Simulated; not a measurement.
# Mg4Se5 at 3 levels of theory: results, times and hardware

Mg4Se5 has 9 atoms, and is taken here with a charge of −1 and with spin multiplicity 2. A run at the PBE0-D4/def2-SVP level (232 basis functions) finished in 31 s, on 4 threads of an Intel Xeon at 2.6 GHz. Every run below took under a minute.

Neighbour distances: Se–Se 2.45 to 2.96 Å, Mg–Se 2.52 to 2.87 Å, Mg–Mg 2.80 to 3.52 Å. Single points, run with an electronic-structure code. Settings: def2-SVP (232 functions); unrestricted; no search from other starts. Each one ran with 4 threads of an Intel Xeon at 2.6 GHz.

| Method | Energy (hartree) | Wall time | Notes |
| --- | --- | --- | --- |
| PBE-D4 | −12804.49273 | 14 s | started from an earlier run |
| B97M-V | −12804.37410 | 55 s | started from an earlier run |
| PBE0-D4 | −12804.93691 | 31 s |  |

No ratio to PBE-D4 is drawn for B97M-V or PBE0-D4, because of different settings or a start from an earlier run. The highest filled level lies above zero in at least one run, where the extra charge is then held only by the finite basis.

The PBE0-D4 run was launched with `dft run in.yaml --threads 4 --pin off --events-out ev --progress --plain --max-ram 6963MiB`.

Times are wall-clock times, each measured once on a host shared with other jobs, which makes it rough. The times of the program are those of a development build of December 2026. Results belong to these settings; their convergence is not shown here.
